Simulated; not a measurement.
# The cost of calculations on Sn2Bi2O

The system is a crystal of composition Sn2Bi2O. A run at the r²SCAN level (5 atoms, 8×8×6 k mesh) finished in 3.8 min, on 1 thread of an AMD EPYC 9R45 (Zen 5).

Cell: 5 atoms, space group Cm, edges of 5.557, 5.557 and 7.395 Å, angles of 111.1°, 111.1° and 55.2°, 34.28 Å³ per atom. Single points with forces, stress, bands on a path, DOS, Bader charges and populations, computed with an electronic-structure code. Settings: an 8×8×6 k mesh; no spin polarisation. Hardware for each run: 1 thread of an AMD EPYC 9R45 (Zen 5).

| Method | Basis | Gap (eV) | Pressure (GPa) | Largest force (eV/Å) | Wall time |
| --- | --- | --- | --- | --- | --- |
| PBE | PAW, 420 eV | none | 0.0 | 0.008 | 2.3 min |
| r²SCAN | PAW, 500 eV | none | −1.6 | 0.300 | 3.8 min |

No ratio is drawn from the two times, since the runs differ in settings.

The r²SCAN run was launched with `dft run input.yaml --threads 1 --pin off --max-ram 2560MiB --backend cpu --events-out ev --progress --plain --runs-dir out`.

Times are wall-clock times, each measured once on a host shared with other jobs, which makes it rough. The program was a development build of December 2026, and later builds may differ in speed. Results belong to these settings; their convergence is not shown here.
